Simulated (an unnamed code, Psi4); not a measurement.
# ZrH2S2F2 at 13 levels of theory: results, times and hardware

ZrH2S2F2 (SMILES [F][Zr]([F])([SH])[SH]) has 7 atoms, and is taken here as neutral and with spin multiplicity 1. A run at the CCSD(T)/def2-TZVPP level (230 basis functions) finished in 2.5 min in the unnamed code, on 4 threads of an Arm Neoverse V2.

Neighbour distances: Zr–S 2.44 Å, Zr–F 1.89 Å, S–H 1.35 Å. Single points, computed with the unnamed code. Settings: core potential. Each run used 4 threads of an Arm Neoverse V2.

| Method | Basis | Energy (hartree) | Correlation energy (hartree) | HOMO–LUMO gap (eV) | Dipole (D) | Wall time | Notes |
| --- | --- | --- | --- | --- | --- | --- | --- |
| LDA | def2-TZVPP (230 functions) | −1040.60226 | – | 3.52 | – | 1.1 s |  |
| revPBE-D4 | def2-TZVPP (230 functions) | −1044.56676 | – | 3.66 | – | 1.8 s |  |
| B97M-V | def2-TZVPP (230 functions) | −1044.46296 | – | 4.18 | – | 7.5 s |  |
| r²SCAN-D4 | def2-TZVPP (230 functions) | −1044.61960 | – | 4.08 | 0.57 | 4.5 s | also forces |
| HSE06-D4 | def2-TZVPP (230 functions) | −1044.22216 | – | 4.90 | – | 2.8 s |  |
| PBE0-D4 | def2-TZVPP (230 functions) | −1044.24620 | – | 5.68 | – | 2.4 s |  |
| r²SCAN0-D4 | def2-TZVPP (230 functions) | −1044.53751 | – | 5.98 | – | 4.5 s |  |
| PBE-QIDH | def2-TZVPP (230 functions) | −1043.98752 | – | – | – | 4.9 s | 12 frozen orbitals |
| MP2 | def2-QZVPP (395 functions) | −1043.40297 | −1.33747 | – | – | 11 s | 12 frozen orbitals |
| RPA@PBE | def2-TZVPP (230 functions) | −1043.80769 | −1.86884 | – | – | 4.3 s | 12 frozen orbitals |
| CCSD(T) | def2-TZVPP (230 functions) | −1043.31287 | −1.28373 | – | – | 2.5 min | 12 frozen orbitals |

At the same numerical settings on the same kind of machine, PBE-QIDH/def2-TZVPP took about 4.6 times as long as LDA/def2-TZVPP, RPA@PBE/def2-TZVPP about 4.1 times and CCSD(T)/def2-TZVPP about 150 times. No ratio to LDA/def2-TZVPP is drawn for r²SCAN-D4/def2-TZVPP or MP2/def2-QZVPP, since the runs differ in settings.

Another geometry was used too. Neighbour distances: Zr–S 2.43 to 2.44 Å, Zr–F 1.89 Å, S–H 1.35 Å. Single points, run with Psi4 1.11. Settings: density fitting; core potential. Each run used 2 threads of an Intel Xeon at 2.5 GHz (Skylake/Cascade Lake).

| Method | Basis | Energy (hartree) | Correlation energy (hartree) | HOMO–LUMO gap (eV) | Dipole (D) | Notes |
| --- | --- | --- | --- | --- | --- | --- |
| PBE-D4 | def2-TZVPP (230 functions) | −1044.21648 | – | 3.68 | 0.48 |  |
| r²SCAN-D4 | def2-TZVPP (230 functions) | −1044.61932 | – | 4.13 | 0.54 |  |
| B3LYP-D4 | def2-TZVPP (230 functions) | −1044.78701 | – | 5.24 | 0.40 |  |
| MP2 | def2-QZVPP (395 functions) | −1043.40208 | −1.33728 | – | – | 12 frozen orbitals; density fitting for correlation |

No ratio to PBE-D4/def2-TZVPP is drawn for r²SCAN-D4/def2-TZVPP, B3LYP-D4/def2-TZVPP or MP2/def2-QZVPP, since the runs differ in settings.

The CCSD(T)/def2-TZVPP run was launched with `dft run in.yaml --threads 4 --pin off --events-out ev --progress --plain --max-ram 10444MiB`.

Each time is the wall time of a single run on a shared host, where other jobs can slow it. The unnamed code was a development build of December 2026, and later builds may differ in speed. Unless noted, its times include a search for a lower state from other starts. The results hold for the settings shown, and need not be converged.
